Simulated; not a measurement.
# What LDA and CCSD(T) cost for C2H5NS

C2H5NS (SMILES CSC=N) has 9 atoms, and is taken here as neutral and with spin multiplicity 1. A run at the CCSD(T)/def2-TZVPP level (205 basis functions) finished in 66 s, on 2 threads of an Arm Neoverse V2.

Neighbour distances: C–S 1.74 to 1.79 Å, C–N 1.27 Å, N–H 1.02 Å, C–H 1.09 to 1.10 Å. Single points, computed with an electronic-structure code. Hardware for each run: 2 threads of an Arm Neoverse V2.

| Method | Basis | Energy (hartree) | Correlation energy (hartree) | HOMO–LUMO gap (eV) | Dipole (D) | Wall time | Notes |
| --- | --- | --- | --- | --- | --- | --- | --- |
| LDA | def2-TZVPP (205 functions) | −529.65552 | – | 4.46 | – | 1.1 s |  |
| BLYP-D4 | def2-TZVPP (205 functions) | −532.17351 | – | 4.54 | – | 1.9 s |  |
| B97M-V | def2-TZVPP (205 functions) | −532.10611 | – | 5.13 | – | 8.5 s |  |
| r²SCAN-D4 | def2-TZVPP (205 functions) | −532.11003 | – | 4.96 | 0.40 | 4.5 s | also forces |
| HSE06-D4 | def2-TZVPP (205 functions) | −531.90475 | – | 5.92 | – | 2.6 s |  |
| PBE0-D4 | def2-TZVPP (205 functions) | −531.91999 | – | 6.70 | – | 2.5 s |  |
| ωB97X-V | def2-TZVPP (205 functions) | −532.11113 | – | 11.25 | – | 7.5 s |  |
| B2PLYP | def2-TZVPP (205 functions) | −531.97079 | – | – | – | 4.7 s | 8 frozen orbitals |
| MP2 | def2-QZVPP (391 functions) | −531.45785 | −0.76881 | – | – | 20 s | 8 frozen orbitals |
| RPA@PBE | def2-TZVPP (205 functions) | −531.80428 | −1.17984 | – | – | 6.0 s | 8 frozen orbitals |
| CCSD(T) | def2-TZVPP (205 functions) | −531.45983 | −0.78843 | – | – | 66 s | 8 frozen orbitals |

With matching settings and hardware, B2PLYP/def2-TZVPP took about 4.1 times as long as LDA/def2-TZVPP, RPA@PBE/def2-TZVPP about 5.2 times and CCSD(T)/def2-TZVPP about 57 times. No ratio to LDA/def2-TZVPP is drawn for r²SCAN-D4/def2-TZVPP or MP2/def2-QZVPP, since the runs differ in settings.

The CCSD(T)/def2-TZVPP run was launched with `dft run in.yaml --threads 2 --pin off --events-out ev --progress --plain --max-ram 4352MiB`.

Times are wall-clock times, each measured once on a host shared with other jobs, which makes it rough. The times of the program are those of a development build of December 2026. Unless noted, its times include a search for a lower state from other starts. The results hold for the settings shown, and need not be converged.
